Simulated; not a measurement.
Timings for C4H6F2: revPBE and r²SCAN

C4H6F2 (SMILES FC1CC(F)C1) has 12 atoms, and is taken here as neutral and with spin multiplicity 3, which need not be its ground state. A run at the r²SCAN-D4/def2-SVP level (114 basis functions) needed 8.4 s, on 2 threads of an Intel Xeon at 2.5 GHz (Skylake/Cascade Lake). Every run below took under a minute.

Neighbour distances: C–F 1.37 to 1.38 Å, C–C 1.53 Å, C–H 1.09 Å. Single point with forces, run with an electronic-structure code. Settings: cc-pVTZ-DK (264 functions); unrestricted. revPBE-D3(BJ)-ATM took 32 s on 4 threads of an Arm Neoverse V2. Result: energy −355.69465 hartree, dipole 1.04 D.

Another geometry was used too. Neighbour distances: C–F 1.37 Å, C–C 1.53 Å, C–H 1.09 Å. Single point, run with an electronic-structure code. Settings: def2-SVP (114 functions); unrestricted; no search from other starts. r²SCAN-D4 took 8.4 s on 2 threads of an Intel Xeon at 2.5 GHz (Skylake/Cascade Lake). Result: energy −354.94366 hartree.

The r²SCAN-D4/def2-SVP run was launched with:
    dft run input.yaml --threads 2 --pin off --max-ram 5220MiB --events-out events.jsonl --progress --plain --runs-dir runs

Each time is the wall time of a single run on a host shared with other jobs, which makes it rough. The program was a development build of December 2026, and later builds may differ in speed. Unless noted, its times include a search for a lower state from other starts. The results hold for the settings shown, and need not be converged.
